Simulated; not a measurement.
# The cost of calculations on C44H54Si2

C44H54Si2 has 100 atoms, and is taken here with a charge of −1 and with spin multiplicity 2. A run at the B3LYP-D4/def2-SVP level (922 basis functions) needed 14 s, on one NVIDIA H100 GPU and 4 threads of an AMD EPYC 7R13 (Zen 3), building on an earlier run.

Neighbour distances: Si–C 1.84 to 1.93 Å, C–C 1.24 to 1.54 Å, C–H 1.10 to 1.12 Å. Single points, computed with an electronic-structure code. Settings: def2-SVP (922 functions); unrestricted; no search from other starts; density fitting. Each run used one NVIDIA H100 GPU and 4 threads of an AMD EPYC 7R13 (Zen 3).

| Method | Energy (hartree) | Wall time | Notes |
| --- | --- | --- | --- |
| PBE-D4 | −2284.43390 | 9.5 s | started from an earlier run |
| B3LYP-D4 | −2287.12788 | 14 s | started from an earlier run |
| PBE0-D4 | −2284.71282 | 20 s |  |

No ratio to PBE-D4 is drawn for B3LYP-D4 or PBE0-D4, because of different settings or a start from an earlier run.

The B3LYP-D4 run was launched with `dft run in.yaml --threads 4 --pin off --events-out ev --progress --plain --max-ram 46080MiB --backend cuda --devices 0, --max-vram 37GiB`.

Times are wall-clock times, each measured once on a host shared with other jobs, which makes it rough. Other jobs may have used the GPU too. The times of the program are those of a development build of December 2026. The results hold for the settings shown, and need not be converged.
